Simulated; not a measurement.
TaHCl at 12 levels of theory: results, times and hardware

TaHCl has 3 atoms, and is taken here as neutral and with spin multiplicity 2. A run at the B2PLYP/def2-QZVPP level (181 basis functions) finished in 28 s, on one NVIDIA H100 GPU and 2 threads of an AMD EPYC 7R13 (Zen 3). Every run below took under five minutes.

Neighbour distances: Ta–Cl 2.31 Å, Ta–H 1.86 Å. Single points, run with an electronic-structure code. Settings: core potential.

Method    Basis                       Energy (hartree)  Correlation energy (hartree)  Wall time  Hardware                                            Notes
BLYP      def2-QZVPP (181 functions)  −517.75317        –                             29 s       1 × NVIDIA H100 + 2 threads, AMD EPYC 7R13 (Zen 3)  unrestricted
PBE       def2-QZVPP (181 functions)  −517.60374        –                             35 s       1 × NVIDIA H100 + 2 threads, AMD EPYC 7R13 (Zen 3)  unrestricted
B97M-V    def2-QZVPP (181 functions)  −517.65389        –                             30 s       1 × NVIDIA H100 + 2 threads, AMD EPYC 7R13 (Zen 3)  unrestricted
r²SCAN    def2-QZVPP (181 functions)  −517.76918        –                             21 s       1 × NVIDIA H100 + 2 threads, AMD EPYC 7R13 (Zen 3)  unrestricted
HF        def2-QZVPP (181 functions)  −516.48416        –                             49 s       1 thread, AMD EPYC 7R13 (Zen 3)                     unrestricted
B3LYP     def2-QZVPP (181 functions)  −517.81086        –                             8.5 s      1 × NVIDIA H100 + 2 threads, AMD EPYC 7R13 (Zen 3)  unrestricted
PBE0      def2-QZVPP (181 functions)  −517.60306        –                             11 s       1 × NVIDIA H100 + 2 threads, AMD EPYC 7R13 (Zen 3)  unrestricted
ωB97M-V   def2-QZVPP (181 functions)  −517.65687        –                             21 s       1 × NVIDIA H100 + 2 threads, AMD EPYC 7R13 (Zen 3)  unrestricted
B2PLYP    def2-QZVPP (181 functions)  −517.46329        –                             28 s       1 × NVIDIA H100 + 2 threads, AMD EPYC 7R13 (Zen 3)  9 frozen orbitals; unrestricted
RPA@PBE   def2-SVP (55 functions)     −516.65613        −0.39631                      18 s       1 thread, Intel Xeon 6975P-C (Granite Rapids)       9 frozen orbitals; unrestricted
CCSD(T)   def2-SVP (55 functions)     −516.51439        −0.24316                      1.8 s      1 thread, Intel Xeon 6975P-C (Granite Rapids)       9 frozen orbitals; unrestricted; no search from other starts
CCSDT(Q)  def2-SVP (55 functions)     −516.53461        −0.25978                      83 s       1 thread, Intel Xeon 6975P-C (Granite Rapids)       9 frozen orbitals; restricted open-shell

No ratio to PBE/def2-QZVPP is drawn for the higher levels, because of different hardware or settings or searches for a lower state. ⟨S²⟩ of the unrestricted determinant reaches 1.73, against 0.75 for a pure spin state.

The B2PLYP/def2-QZVPP run was launched with:
    dft run in.yaml --threads 2 --pin off --events-out ev --progress --plain --max-ram 24576MiB --backend cuda --devices 0, --max-vram 18GiB

Times are wall-clock times, each measured once on a shared host, where other jobs can slow it. Other jobs may have used the GPU too. The times of the program are those of a development build of December 2026. Unless noted, its times include a search for a lower state from other starts. The results hold for the settings shown, and need not be converged.
